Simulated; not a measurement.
# What PBEsol and HSE06 cost for AgGa47N48

The system is a supercell of composition AgGa47N48 with a charge of +1 per cell. A run at the HSE06 level (96 atoms, 1×1×1 shifted k mesh) took 74 s, on one NVIDIA GB200 GPU and 8 threads of an Arm Neoverse V2. Every run below took under five minutes.

Cell: 96 atoms, edges of 9.548, 11.025 and 10.371 Å, angles of 90°, 11.37 Å³ per atom. Single point with forces, populations and analysis of states, run with an electronic-structure code. Settings: plane waves to 420 eV with PAW; a 1×1×1 shifted k mesh; spin-polarised; symmetry off. HSE06 took 74 s on one NVIDIA GB200 GPU and 8 threads of an Arm Neoverse V2. Result: gap 1.30 eV, largest force 0.352 eV/Å, net moment 3.00 μB.

Starting cell: 96 atoms, edges of 9.548, 11.025 and 10.371 Å, angles of 90°, 11.37 Å³ per atom. Its atoms' positions may differ from those above. Relaxation of the atoms, computed with an electronic-structure code. Further output: populations. Settings: plane waves to 420 eV with PAW; a 1×1×1 shifted k mesh; spin-polarised; symmetry off. PBEsol took 7.3 s on one NVIDIA GB200 GPU and 8 threads of an Arm Neoverse V2. Result: gap 0.28 eV, net moment 3.00 μB.

The HSE06 run was launched with `dft run in.yaml --threads 8 --pin off --max-ram 118750MiB --runs-dir r --events-out ev --progress --plain --backend cuda --devices 0, --max-vram 170GiB`.

Times are wall-clock times, each measured once on a shared host, where other jobs can slow it. Other jobs may have used the GPU too. The times of the program are those of a development build of December 2026. With spin, its times can include a search for a lower state. Gaps lie between the cell's highest filled and lowest empty level on the k mesh. Results belong to these settings; their convergence is not shown here.
